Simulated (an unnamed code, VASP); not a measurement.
What r²SCAN cost for H3OBr

The system is a crystal of composition H3OBr. A relaxation of cell and atoms at the r²SCAN+rVV10 level (10 atoms, 6×6×6 k mesh) finished in 26 min in VASP, with 1 MPI rank on an Intel Xeon.

Starting cell: 10 atoms, space group P6_3/mmc, edges of 5.104, 5.104 and 4.342 Å, angles of 90°, 90° and 120°, 9.80 Å³ per atom. Relaxation of cell and atoms, run with VASP 6.6.1. Settings: plane waves to 660 eV with PAW (Br, H, O); a 6×6×6 k mesh; no spin polarisation. r²SCAN+rVV10 took 26 min with 1 MPI rank on an Intel Xeon. Result: relaxed volume 9.97 Å³/atom, gap 0.10 eV.

The time of r²SCAN+rVV10 includes a first relaxation with PBE, which took 3.8 min.

Starting cell: 10 atoms, space group P6_3/mmc, edges of 5.637, 5.637 and 5.125 Å, angles of 90°, 90° and 120°, 14.11 Å³ per atom. Relaxation of cell and atoms, run with the unnamed code. Settings: plane waves to 420 eV with PAW; a 6×6×4 k mesh; no spin polarisation; PBEsol. Result: relaxed volume 9.80 Å³/atom, no gap.

Each step of the r²SCAN+rVV10 run was launched with:
    mpirun -np 1 vasp_std > vasp.out

Each time is the wall time of a single run on a host shared with other jobs, which makes it rough. Gaps are read on the k mesh, which can miss the band edges. The results hold for the settings shown, and need not be converged.
